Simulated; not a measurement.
CH6CdOSi: results and run times by method

CH6CdOSi has 10 atoms, and is taken here as neutral and with spin multiplicity 1. A geometry optimisation at the PBE0-D4/def2-TZVP level (175 basis functions) took 36 s, on 4 threads of an AMD EPYC 7B13 (Zen 3). Every run below took under a minute.

Neighbour distances include: Cd–Si 3.10 Å, Cd–O 2.02 Å, Cd–C 2.15 Å, Si–O 1.59 Å. Single points, run with an electronic-structure code. Each one ran with 2 threads of an AMD EPYC (Zen 3).

Method     Basis                     Energy (hartree)  Wall time  Notes
r²SCAN-D4  def2-SVP (107 functions)  −573.94714        6.0 s      no search from other starts; core potential
HF         STO-3G (52 functions)     −5811.94561       2.2 s

No cost ratio is given, since the runs differ in settings.

Neighbour distances at the start include: Cd–Si 3.10 Å, Cd–O 2.02 Å, Cd–C 2.15 Å, Si–O 1.59 Å. Geometry optimisation, run with an electronic-structure code. Settings: def2-TZVP (175 functions); core potential. PBE0-D4 took 36 s on 4 threads of an AMD EPYC 7B13 (Zen 3). Result: energy −574.03399 hartree, dipole 3.30 D.

The PBE0-D4/def2-TZVP run was launched with:
    dft run in.yaml --threads 4 --pin off --events-out ev --progress --plain --max-ram 10444MiB

Times are wall-clock times, each measured once on a host shared with other jobs, which makes it rough. The times of the program are those of a development build of December 2026. Unless noted, its times include a search for a lower state from other starts. Results belong to these settings; their convergence is not shown here.
